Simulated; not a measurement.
The cost of calculations on C6H5CuO

C6H5CuO has 13 atoms, and is taken here with a charge of +1 and with spin multiplicity 2. A run at the CCSD(T)/def2-SVP level (154 basis functions) finished in 5.1 min, on 4 threads of an Intel Xeon at 2.5 GHz, building on an earlier run.

Neighbour distances: Cu–C 1.77 to 2.20 Å, C–O 1.16 Å, C–C 1.43 Å, C–H 1.10 Å. Single points, run with an electronic-structure code. Settings: unrestricted; no search from other starts. Each one ran with 4 threads of an Intel Xeon at 2.5 GHz.

Method     Basis                      Energy (hartree)  Correlation energy (hartree)  Wall time  Notes
PBE-D4     def2-TZVP (292 functions)  −1946.63304       –                             2.4 min
revPBE-D4  def2-TZVP (292 functions)  −1947.09306       –                             61 s       started from an earlier run
CCSD(T)    def2-SVP (154 functions)   −1944.51600       −1.33645                      5.1 min    16 frozen orbitals; started from an earlier run

No ratio to PBE-D4/def2-TZVP is drawn for CCSD(T)/def2-SVP, since the runs differ in settings. ⟨S²⟩ of the unrestricted determinant reaches 0.92, against 0.75 for a pure spin state.

The CCSD(T)/def2-SVP run was launched with:
    dft run in.yaml --threads 4 --pin off --events-out ev --progress --plain --max-ram 4787MiB

Times are wall-clock times, each measured once on a shared host, where other jobs can slow it. The program was a development build of December 2026, and later builds may differ in speed. The results hold for the settings shown, and need not be converged.
